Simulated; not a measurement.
# How long does r²SCAN take for C2H6AlO?

C2H6AlO has 10 atoms, and is taken here as neutral and with spin multiplicity 2. A run at the r²SCAN-D4/def2-SVP level (90 basis functions) finished in 6.3 s, on 1 thread of an Arm Neoverse V1.

Neighbour distances include: Al–O 1.64 Å, Al–C 2.11 Å, C–C 1.31 Å, Al–H 1.55 to 1.59 Å. Single points, computed with an electronic-structure code. Settings: unrestricted. Hardware for each run: 1 thread of an Arm Neoverse V1.

| Method | Basis | Energy (hartree) | Wall time | Notes |
| --- | --- | --- | --- | --- |
| r²SCAN-D4 | def2-SVP (90 functions) | −397.09226 | 6.3 s | no search from other starts |
| HF | STO-3G (30 functions) | −391.00125 | 0.40 s |  |

No cost ratio is given, since the runs differ in settings. ⟨S²⟩ of the unrestricted determinant reaches 1.10, against 0.75 for a pure spin state.

The r²SCAN-D4/def2-SVP run was launched with `dft run input.yaml --threads 1 --pin off --max-ram 2610MiB --events-out events.jsonl --progress --plain --runs-dir runs`.

Times are wall-clock times, each measured once on a host shared with other jobs, which makes it rough. The times of the program are those of a development build of December 2026. Unless noted, its times include a search for a lower state from other starts. Results belong to these settings; their convergence is not shown here.
